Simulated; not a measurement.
CH5KN at 3 levels of theory: results, times and hardware

CH5KN (SMILES [NH3+][CH2][K]) has 8 atoms, and is taken here with a charge of +1 and with spin multiplicity 1. A run at the CCSD(T)/def2-TZVPP level (165 basis functions) needed 72 s, on 2 threads of an AMD EPYC (Zen 3).

Neighbour distances: K–C 2.80 Å, C–N 1.51 Å, N–H 1.02 to 1.03 Å, C–H 1.11 Å. Single points, computed with an electronic-structure code. Each run used 2 threads of an AMD EPYC (Zen 3).

Method   Basis                       Energy (hartree)  Correlation energy (hartree)  HOMO–LUMO gap (eV)  Wall time  Notes
PBE0     def2-TZVPD (155 functions)  −695.31398        –                             5.12                11 s       also forces
CCSD(T)  def2-TZVPP (165 functions)  −694.82556        −0.61380                      –                   72 s       7 frozen orbitals

No ratio is drawn from the two times, since the runs differ in settings.

Another geometry was used too. Neighbour distances: K–C 2.94 Å, C–N 1.51 Å, N–H 1.02 to 1.03 Å, C–H 1.09 Å. Single point, computed with an electronic-structure code. Settings: def2-SVP (77 functions); no search from other starts. r²SCAN-D4 took 3.3 s on 2 threads of an AMD EPYC (Zen 3). Result: energy −695.31728 hartree.

The CCSD(T)/def2-TZVPP run was launched with:
    dft run input.yaml --threads 2 --pin off --max-ram 4350MiB --events-out events.jsonl --progress --plain --runs-dir runs

Times are wall-clock times, each measured once on a shared host, where other jobs can slow it. The program was a development build of December 2026, and later builds may differ in speed. Unless noted, its times include a search for a lower state from other starts. Results belong to these settings; their convergence is not shown here.
